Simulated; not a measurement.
# What r²SCAN and CCSD(T) cost for C4H3Br2N

C4H3Br2N (SMILES Brc1ccc(Br)[nH]1) has 10 atoms, and is taken here as neutral and with spin multiplicity 1. A run at the CCSD(T)/def2-SVP level (149 basis functions) needed 2.1 min, on 2 threads of an Intel Xeon at 2.5 GHz (Skylake/Cascade Lake).

Neighbour distances include: C–Br 1.88 Å, C–N 1.37 Å, C–C 1.38 to 1.43 Å, N–H 1.01 Å. Single points, run with an electronic-structure code. Each one ran with 2 threads of an Intel Xeon at 2.5 GHz (Skylake/Cascade Lake).
- MP2 (def2-TZVPP, 293 functions; 23 frozen orbitals): 43 s; energy −5353.93450 hartree, correlation energy −1.38998 hartree
- CCSD(T) (def2-SVP, 149 functions; 23 frozen orbitals): 2.1 min; energy −5352.89232 hartree, correlation energy −1.21016 hartree

No ratio is drawn from the two times, since the runs differ in settings.

Another geometry was used too. Neighbour distances include: C–Br 1.87 to 1.88 Å, C–N 1.36 Å, C–C 1.37 to 1.41 Å, N–H 1.01 Å. Single point, run with an electronic-structure code. Settings: def2-SVP (149 functions); no search from other starts. r²SCAN-D4 took 6.9 s on 2 threads of an Intel Xeon at 2.5 GHz (Skylake/Cascade Lake). Result: energy −5356.37072 hartree, HOMO–LUMO gap 4.26 eV.

The CCSD(T)/def2-SVP run was launched with `dft run input.yaml --threads 2 --pin off --max-ram 5220MiB --events-out events.jsonl --progress --plain --runs-dir runs`.

Each time is the wall time of a single run on a host shared with other jobs, which makes it rough. The times of the program are those of a development build of December 2026. Unless noted, its times include a search for a lower state from other starts. The results hold for the settings shown, and need not be converged.
